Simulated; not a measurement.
# Timings for Si3NH7S: HF and r²SCAN

Si3NH7S (SMILES [SiH]N([SiH3])[SiH2]S) has 12 atoms, and is taken here as neutral and with spin multiplicity 1. A run at the r²SCAN-D4/def2-SVP level (121 basis functions) finished in 5.7 s, on 2 threads of an AMD EPYC (Zen 3).

Neighbour distances: Si–S 2.15 Å, Si–N 1.71 to 1.77 Å, S–H 1.33 Å, Si–H 1.46 to 1.50 Å. Single points, run with an electronic-structure code. Each run used 2 threads of an AMD EPYC (Zen 3).

| Method | Basis | Energy (hartree) | Wall time | Notes |
| --- | --- | --- | --- | --- |
| r²SCAN-D4 | def2-SVP (121 functions) | −1325.05864 | 5.7 s | no search from other starts |
| HF | STO-3G (48 functions) | −1307.80471 | 0.84 s |  |

No ratio is drawn from the two times, since the runs differ in settings.

The r²SCAN-D4/def2-SVP run was launched with `dft run input.yaml --threads 2 --pin off --max-ram 4350MiB --events-out events.jsonl --progress --plain --runs-dir runs`.

Times are wall-clock times, each measured once on a shared host, where other jobs can slow it. The program was a development build of December 2026, and later builds may differ in speed. Unless noted, its times include a search for a lower state from other starts. The results hold for the settings shown, and need not be converged.
